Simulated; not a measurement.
# The cost of calculations on In5Bi3

The system is a crystal of composition In5Bi3. A relaxation of cell and atoms at the r²SCAN level (16 atoms, 6×6×6 k mesh) took 2.4 min, on 8 threads of an Intel Xeon 6975P-C (Granite Rapids).

Starting cell: 16 atoms, space group I4/mcm, edges of 8.696 Å, angles of 121.6°, 121.6° and 87.2°, 28.32 Å³ per atom. Relaxations of cell and atoms, run with an electronic-structure code. Further output: fields on a grid. Settings: a 6×6×6 k mesh; no spin polarisation.

| Method | Basis | Relaxed volume (Å³/atom) | Gap (eV) | Wall time | Hardware |
| --- | --- | --- | --- | --- | --- |
| PBE | PAW, 420 eV | 30.09 | none | 3.1 min | 4 threads, Intel Xeon 6975P-C (Granite Rapids) |
| r²SCAN | PAW, 500 eV | 28.87 | none | 2.4 min | 8 threads, Intel Xeon 6975P-C (Granite Rapids) |

No ratio is drawn from the two times, since the runs differ in hardware and settings.

The r²SCAN run was launched with `dft run input.yaml --threads 8 --pin off --max-ram 22528MiB --backend cpu --events-out ev --progress --plain --runs-dir out`.

Each time is the wall time of a single run on a shared host, where other jobs can slow it. The times of the program are those of a development build of December 2026. The results hold for the settings shown, and need not be converged.
